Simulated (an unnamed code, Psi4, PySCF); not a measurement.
# CH5In at 18 levels of theory: results, times and hardware

CH5In has 7 atoms, and is taken here as neutral and with spin multiplicity 1. A run at the CCSD(T)/def2-TZVPP level (151 basis functions) needed 8.0 s in the unnamed code, on 4 threads of an Arm Neoverse V2, building on an earlier run.

Neighbour distances: In–C 2.15 Å, In–H 1.73 Å, C–H 1.09 Å. Single points, run with the unnamed code. Settings: no search from other starts. Hardware for each run: 4 threads of an Arm Neoverse V2.

| Method | Basis | Energy (hartree) | Correlation energy (hartree) | HOMO–LUMO gap (eV) | Wall time | Notes |
| --- | --- | --- | --- | --- | --- | --- |
| BLYP-D4 | def2-TZVP (111 functions) | −231.15730 | – | 4.02 | 0.60 s | core potential; started from an earlier run |
| PBE-D4 | def2-TZVP (111 functions) | −231.16371 | – | 4.14 | 0.50 s | core potential; started from an earlier run |
| B97M-V | def2-TZVP (111 functions) | −231.23221 | – | 4.43 | 2.3 s | core potential; started from an earlier run |
| r²SCAN-D4 | def2-TZVP (111 functions) | −231.26859 | – | 4.69 | 1.0 s | core potential; started from an earlier run |
| HF | STO-3G (37 functions) | −5723.17405 | – | 13.96 | 0.15 s |  |
| B3LYP-D4 | def2-TZVP (111 functions) | −231.30843 | – | 5.52 | 0.65 s | core potential; started from an earlier run |
| r²SCANh-D4 | def2-TZVP (111 functions) | −231.25385 | – | 5.37 | 1.1 s | core potential; started from an earlier run |
| ωB97X-V | def2-TZVP (111 functions) | −231.19476 | – | 10.07 | 1.9 s | core potential; started from an earlier run |
| PBE-QIDH | def2-TZVP (111 functions) | −230.95625 | – | – | 0.90 s | 5 frozen orbitals; core potential; started from an earlier run |
| MP2 | def2-TZVP (111 functions) | −230.43445 | −0.46745 | – | 0.45 s | 5 frozen orbitals; core potential; started from an earlier run |
| RPA@PBE | def2-TZVP (111 functions) | −230.67823 | −0.74228 | – | 1.1 s | 5 frozen orbitals; core potential; started from an earlier run |
| CCSD(T) | def2-TZVPP (151 functions) | −230.48839 | −0.52005 | – | 8.0 s | 5 frozen orbitals; core potential; started from an earlier run |

No ratio to PBE-D4/def2-TZVP is drawn for the higher levels, because of different settings or a start from an earlier run.

Neighbour distances: In–C 2.15 Å, In–H 1.73 Å, C–H 1.09 Å. Single points, computed with Psi4 1.11.

| Method | Basis | Energy (hartree) | Correlation energy (hartree) | HOMO–LUMO gap (eV) | Dipole (D) | Hardware | Notes |
| --- | --- | --- | --- | --- | --- | --- | --- |
| B97-D3(BJ) | def2-SV(P) (50 functions) | −231.52197 | – | 4.19 | 0.77 | 1 thread, Intel Xeon 6975P-C (Granite Rapids) | density fitting; core potential |
| VSXC | DZVP (60 functions) | −5785.47093 | – | – | 0.56 | 1 thread, Intel Xeon 6975P-C (Granite Rapids) | unrestricted |
| HF | def2-TZVP (111 functions) | −229.96700 | – | 11.00 | 0.62 | 1 thread, Intel Xeon Platinum 8488C (Sapphire Rapids) | core potential |
| PBE0 | def2-TZVP (111 functions) | −231.17169 | – | 6.02 | 0.68 | 1 thread, Intel Xeon 6975P-C (Granite Rapids) | core potential; also forces |
| MP2 | def2-TZVP (111 functions) | −230.43445 | −0.46745 | – | – | 1 thread, Intel Xeon Platinum 8488C (Sapphire Rapids) | 5 frozen orbitals; core potential |
| MP3 | def2-SVP (65 functions) | −230.18879 | −0.27375 | – | – | 1 thread, Intel Xeon 6975P-C (Granite Rapids) | 5 frozen orbitals; density fitting; core potential; density fitting for correlation |
| CCSD | def2-TZVP (111 functions) | −230.45728 | −0.49028 | – | – | 1 thread, Intel Xeon Platinum 8488C (Sapphire Rapids) | 5 frozen orbitals; core potential |

MP2/def2-TZVP gives 95 % of the correlation energy of CCSD/def2-TZVP.

The geometry is the same as just above. Single points, computed with PySCF 2.14.0. Each run used 1 thread of an Intel Xeon at 2.5 GHz (Skylake/Cascade Lake).

| Method | Basis | Energy (hartree) | Correlation energy (hartree) | HOMO–LUMO gap (eV) | Dipole (D) | Notes |
| --- | --- | --- | --- | --- | --- | --- |
| BLYP | STO-3G (37 functions) | −5725.29864 | – | 3.69 | 0.02 | also forces |
| PBE0 | def2-TZVP (111 functions) | −231.17169 | – | 6.02 | 0.68 | core potential; also forces |
| MP2 | def2-TZVP (111 functions) | −230.43445 | −0.46745 | – | – | 5 frozen orbitals; core potential; also forces |
| CCSD | def2-TZVP (111 functions) | −230.45728 | −0.49028 | – | – | 5 frozen orbitals; core potential |

With matching settings and hardware, MP2/def2-TZVP took about as long as PBE0/def2-TZVP. No ratio to PBE0/def2-TZVP is drawn for CCSD/def2-TZVP, since the runs differ in settings. MP2/def2-TZVP gives 95 % of the correlation energy of CCSD/def2-TZVP.

The CCSD(T)/def2-TZVPP run was launched with `dft run in.yaml --threads 4 --pin off --events-out ev --progress --plain --max-ram 3916MiB`.

Times are wall-clock times, each measured once on a host shared with other jobs, which makes it rough. The unnamed code was a development build of December 2026, and later builds may differ in speed. Results belong to these settings; their convergence is not shown here.
